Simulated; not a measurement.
# Zn3Pb3P2TeO14 at 3 levels of theory: results, times and hardware

The system is a periodic cell of composition Zn3Pb3P2TeO14. A run at the HSE06 level (23 atoms, 6×6×2 k mesh) finished in 15 min, on 6 threads of an AMD EPYC 7R43 (Zen 3).

Cell: 23 atoms, space group P321, edges of 8.400, 8.400 and 5.194 Å, angles of 90°, 90° and 120°, 13.80 Å³ per atom. Single points with forces, stress, DOS, Bader charges, populations and fields on a grid, computed with an electronic-structure code. Settings: no spin polarisation. Each run used 6 threads of an AMD EPYC 7R43 (Zen 3).
- r²SCAN (plane waves to 500 eV with PAW (an earlier set); 6×6×6 mesh; also bands on a path): 3.7 min; gap 3.79 eV, pressure 0.0 GPa, largest force 0.005 eV/Å
- HSE06 (plane waves to 420 eV with PAW (an earlier set); 6×6×2 mesh; also bands on a path): 15 min; gap 4.72 eV, pressure 0.1 GPa, largest force 0.338 eV/Å
- PBE0 (plane waves to 420 eV with PAW (an earlier set); 6×6×2 mesh): 5.7 min; gap 5.44 eV, pressure 0.0 GPa, largest force 0.330 eV/Å

No ratio to r²SCAN is drawn for HSE06 or PBE0, since the runs differ in settings.

Starting cell: 23 atoms, space group P321, edges of 8.383, 8.383 and 5.193 Å, angles of 90°, 90° and 120°, 13.74 Å³ per atom. Relaxation of cell and atoms, computed with an electronic-structure code. Settings: plane waves to 500 eV with PAW (an earlier set); a 6×6×2 k mesh; no spin polarisation. r²SCAN took 3.6 min on 6 threads of an AMD EPYC 7R43 (Zen 3). Result: relaxed volume 13.80 Å³/atom, gap 3.81 eV.

The HSE06 run was launched with `dft run input.yaml --threads 6 --pin off --max-ram 14336MiB --backend cpu --events-out ev --progress --plain --runs-dir out`.

Each time is the wall time of a single run on a shared host, where other jobs can slow it. The times of the program are those of a development build of December 2026. Gaps are read on the k mesh, which can miss the band edges. Results belong to these settings; their convergence is not shown here.
